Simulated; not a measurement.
# AlSiH3OBrF: results and run times by method

AlSiH3OBrF (SMILES [F][Al]([Br])[O][SiH3]) has 8 atoms, and is taken here as neutral and with spin multiplicity 1. A run at the CCSD(T)/def2-SVP level (111 basis functions) took 7.5 s, on 2 threads of an Intel Xeon 6975P-C (Granite Rapids). Every run below took under ten seconds.

Neighbour distances include: Al–Br 2.23 Å, Al–F 1.66 Å, Si–O 1.66 Å, Al–O 1.67 Å. Single points, run with an electronic-structure code. Hardware for each run: 2 threads of an Intel Xeon 6975P-C (Granite Rapids).
- PBE0 (def2-TZVPD, 250 functions; also forces): 7.2 s; energy −3282.57888 hartree, HOMO–LUMO gap 7.39 eV, dipole 1.26 D
- MP2 (def2-TZVPP, 236 functions; 21 frozen orbitals): 4.2 s; energy −3280.63332 hartree, correlation energy −0.95037 hartree
- CCSD(T) (def2-SVP, 111 functions; 21 frozen orbitals): 7.5 s; energy −3279.74096 hartree, correlation energy −0.79255 hartree

No ratio to PBE0/def2-TZVPD is drawn for MP2/def2-TZVPP or CCSD(T)/def2-SVP, since the runs differ in settings.

Another geometry was used too. Neighbour distances include: Al–Br 2.23 Å, Al–F 1.64 Å, Si–O 1.65 Å, Al–O 1.65 Å. Single point, computed with an electronic-structure code. Settings: def2-SVP (111 functions); no search from other starts. r²SCAN-D4 took 1.0 s on 2 threads of an Intel Xeon 6975P-C (Granite Rapids). Result: energy −3282.42593 hartree, HOMO–LUMO gap 6.26 eV.

The CCSD(T)/def2-SVP run was launched with `dft run input.yaml --threads 2 --pin off --max-ram 4350MiB --events-out events.jsonl --progress --plain --runs-dir runs`.

Times are wall-clock times, each measured once on a shared host, where other jobs can slow it. The times of the program are those of a development build of December 2026. Unless noted, its times include a search for a lower state from other starts. Results belong to these settings; their convergence is not shown here.
